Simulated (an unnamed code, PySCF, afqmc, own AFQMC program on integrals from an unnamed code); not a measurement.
# TiOF2: results and run times by method

TiOF2 has 4 atoms, and is taken here with a charge of +1 and with spin multiplicity 2. A run at the CCSDT(Q)/def2-SVP level (73 basis functions) finished in 4.9 min in the unnamed code, on one NVIDIA H100 GPU and 2 threads of an AMD EPYC 7R13 (Zen 3).

Neighbour distances: Ti–F 1.77 Å, Ti–O 1.85 Å. Single points, computed with the unnamed code. Settings: def2-SVP (73 functions).

| Method | Energy (hartree) | Correlation energy (hartree) | Wall time | Hardware | Notes |
| --- | --- | --- | --- | --- | --- |
| BLYP | −1123.84326 | – | 9.0 s | 1 thread, AMD EPYC 7R13 (Zen 3) | unrestricted |
| PBE | −1123.34455 | – | 9.5 s | 1 thread, AMD EPYC 7R13 (Zen 3) | unrestricted |
| r²SCAN | −1123.67053 | – | 8.0 s | 1 thread, AMD EPYC 7R13 (Zen 3) | unrestricted |
| HF | −1121.58859 | – | 15 s | 1 thread, AMD EPYC 7R13 (Zen 3) | unrestricted |
| B3LYP | −1123.80777 | – | 3.9 s | 1 thread, AMD EPYC 7R13 (Zen 3) | unrestricted |
| PBE0 | −1123.31749 | – | 5.5 s | 1 thread, AMD EPYC 7R13 (Zen 3) | unrestricted |
| ωB97M-V | −1123.65367 | – | 20 s | 1 thread, AMD EPYC 7R13 (Zen 3) | unrestricted |
| B2PLYP | −1123.34140 | – | 12 s | 1 thread, AMD EPYC 7R13 (Zen 3) | 12 frozen orbitals; unrestricted |
| RPA@PBE | −1122.50078 | −1.06284 | 17 s | 1 thread, AMD EPYC 7R13 (Zen 3) | 12 frozen orbitals; unrestricted |
| MRCISD+Q(9,9) | −1122.23816 | – | 17 s | 1 × NVIDIA H100 + 2 threads, AMD EPYC 7R13 (Zen 3) | frozen core; restricted open-shell |
| CCSD(T) | −1122.25400 | −0.70942 | 76 s | 1 thread, AMD EPYC 7R13 (Zen 3) | 12 frozen orbitals; restricted open-shell |
| CCSDT(Q) | −1122.24773 | −0.70314 | 4.9 min | 1 × NVIDIA H100 + 2 threads, AMD EPYC 7R13 (Zen 3) | 12 frozen orbitals; restricted open-shell |

No ratio to PBE is drawn for the higher levels, because of different hardware or settings or searches for a lower state. ⟨S²⟩ of the unrestricted determinant reaches 1.62, against 0.75 for a pure spin state. CCSDT(Q) lies 6.27 millihartree above CCSD(T). The T1 diagnostic reaches 0.046, so coupled cluster is less dependable here than usual.

Another geometry was used too. Neighbour distances: Ti–F 1.77 Å, Ti–O 1.58 Å. The geometry need not be a minimum. Single point, computed with afqmc (an in-house AFQMC program). Settings: def2-TZVP (138 functions); unrestricted; 23 correlated electrons; integrals made beforehand. AFQMC/CISD (phaseless, with the CISD trial state; statistical error 0.78 millihartree) result: energy −1122.88288 hartree.

Another geometry was used too. Neighbour distances: Ti–F 1.72 Å, Ti–O 1.60 Å. Single points, computed with PySCF 2.14.0. Settings: cc-pVDZ (85 functions); unrestricted. Each one ran with 1 thread of an Arm Neoverse V1.

| Method | Energy (hartree) | Notes |
| --- | --- | --- |
| PBE | −1123.69900 |  |
| r²SCAN | −1124.02681 |  |
| B3LYP | −1124.15012 |  |
| B2PLYP | −1123.73892 | 8 frozen orbitals |

The CCSDT(Q)/def2-SVP run was launched with `dft run in.yaml --threads 2 --pin off --events-out ev --progress --plain --max-ram 24576MiB --backend cuda --devices 0, --max-vram 18GiB`.

Times are wall-clock times, each measured once on a shared host, where other jobs can slow it. Other jobs may have used the GPU too. The unnamed code was a development build of December 2026, and later builds may differ in speed. Unless noted, its times include a search for a lower state from other starts. Results belong to these settings; their convergence is not shown here.
